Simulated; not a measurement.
# What PBE and PBE0 cost for Zr7O15Cl

The system is a supercell of composition Zr7O15Cl with a charge of −1 per cell. A run at the PBE0 level (23 atoms, 1×1×1 shifted k mesh) needed 2.2 min, on 8 threads of an Intel Xeon 6975P-C (Granite Rapids), building on an earlier run. Every run below took under five minutes.

Cell: 23 atoms, edges of 7.358 Å, angles of 121°, 121° and 88.2°, 12.05 Å³ per atom. Single points with forces, computed with an electronic-structure code. Settings: plane waves to 420 eV with PAW (an earlier set); a 1×1×1 shifted k mesh; spin-polarised; total moment held. Each run used 8 threads of an Intel Xeon 6975P-C (Granite Rapids).
- PBE: 1.7 s; gap 0.10 eV, largest force 9.754 eV/Å, net moment 2.00 μB
- PBE0 (started from an earlier run): 2.2 min; gap 1.57 eV, largest force 9.779 eV/Å, net moment 2.00 μB

No cost ratio is given, since the runs differ in settings. From PBE to PBE0 the gap goes from 0.10 to 1.57 eV. At one k point in this cell, the results of PBE0 may be off. The forces show that the atoms are well away from equilibrium.

The PBE0 run was launched with `dft run input.yaml --threads 8 --pin off --max-ram 18841MiB --backend cpu --events-out ev --progress --plain --runs-dir out`.

Times are wall-clock times, each measured once on a host shared with other jobs, which makes it rough. The program was a development build of December 2026, and later builds may differ in speed. With spin, its times can include a search for a lower state. Gaps lie between the cell's highest filled and lowest empty level on the k mesh. The 1×1×1 mesh is coarse, and a denser one would cost more. Results belong to these settings; their convergence is not shown here.
